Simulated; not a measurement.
# Timings for Y3SOF5: PBE and r²SCAN

The system is a crystal of composition Y3SOF5. A run at the r²SCAN level (20 atoms, 3×6×3 k mesh) needed 2.8 min, on 1 thread of an Arm Neoverse V2. Every run below took under five minutes.

Cell: 20 atoms, space group Pm, edges of 9.427, 3.690 and 9.484 Å, angles of 90°, 119.5° and 90°, 14.35 Å³ per atom. Single points with forces, stress, populations and field gradients, computed with an electronic-structure code. Settings: a 3×6×3 k mesh; no spin polarisation. Each one ran with 1 thread of an Arm Neoverse V2.
- PBE (plane waves to 420 eV with PAW): 93 s; gap 3.56 eV, pressure −1.3 GPa, largest force 0.135 eV/Å
- r²SCAN (plane waves to 500 eV with PAW): 2.8 min; gap 4.05 eV, pressure −4.0 GPa, largest force 0.235 eV/Å

No cost ratio is given, since the runs differ in settings.

The r²SCAN run was launched with `dft run input.yaml --threads 1 --pin off --max-ram 2560MiB --backend cpu --events-out ev --progress --plain --runs-dir out`.

Each time is the wall time of a single run on a host shared with other jobs, which makes it rough. The program was a development build of December 2026, and later builds may differ in speed. Gaps are read on the k mesh, which can miss the band edges. The results hold for the settings shown, and need not be converged.
